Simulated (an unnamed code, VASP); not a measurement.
# Rb3TlBr6 at 2 levels of theory: results, times and hardware

The system is a crystal of composition Rb3TlBr6. A relaxation of cell and atoms at the r²SCAN+rVV10 level (10 atoms, 4×4×4 k mesh) finished in 3.4 min in the unnamed code, on 4 threads of an Arm Neoverse V2.

Starting cell: 10 atoms, space group C2, edges of 8.015, 8.015 and 8.254 Å, angles of 99.9°, 99.9° and 117.5°, 44.34 Å³ per atom. Relaxation of cell and atoms, run with the unnamed code. Settings: plane waves to 500 eV with PAW; a 4×4×4 k mesh; no spin polarisation. r²SCAN+rVV10 took 3.4 min on 4 threads of an Arm Neoverse V2. Result: relaxed volume 42.37 Å³/atom, gap 2.23 eV.

Starting cell: 10 atoms, space group C2, edges of 7.999, 7.999 and 8.000 Å, angles of 99.7°, 99.7° and 119.8°, 41.83 Å³ per atom. Relaxation of cell and atoms, run with VASP 6.6.1. Settings: plane waves to 500 eV with PAW (Br, Rb_sv, Tl_d); a 4×4×4 k mesh; no spin polarisation; PBEsol. Result: relaxed volume 44.49 Å³/atom, gap 1.95 eV.

The r²SCAN+rVV10 run was launched with `dft run input.yaml --threads 4 --pin off --max-ram 4608MiB --backend cpu --events-out ev --progress --plain --runs-dir out`.

Each time is the wall time of a single run on a shared host, where other jobs can slow it. The unnamed code was a development build of December 2026, and later builds may differ in speed. Gaps are read on the k mesh, which can miss the band edges. The results hold for the settings shown, and need not be converged.
